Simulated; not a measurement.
What PBE and B2PLYP cost for TaSiH3

TaSiH3 has 5 atoms, and is taken here with a charge of +1 and with spin multiplicity 8, which need not be its ground state. A run at the B2PLYP/def2-SVP level (65 basis functions) finished in 11 s, on 1 thread of an AMD EPYC 7R13 (Zen 3). Every run below took under five minutes.

Neighbour distances: Ta–Si 2.69 Å, Si–H 1.49 Å. Single points, computed with an electronic-structure code. Settings: def2-SVP (65 functions); unrestricted; core potential. Hardware for each run: 1 thread of an AMD EPYC 7R13 (Zen 3).

Method   Energy (hartree)  Wall time  Notes
PBE      −347.37618        20 s
r²SCAN   −347.51343        35 s       also forces
HF       −346.35971        7.5 s
B3LYP    −347.52597        17 s
BHLYP    −347.36103        7.5 s
ωB97M-V  −347.35193        76 s       also forces
B2PLYP   −347.15266        11 s       9 frozen orbitals

No ratio to PBE is drawn for the higher levels, because of different settings or searches for a lower state.

The B2PLYP run was launched with:
    dft run in.yaml --threads 1 --pin off --events-out ev --progress --plain --max-ram 4096MiB --backend cpu

Each time is the wall time of a single run on a host shared with other jobs, which makes it rough. The times of the program are those of a development build of December 2026. Unless noted, its times include a search for a lower state from other starts. Results belong to these settings; their convergence is not shown here.
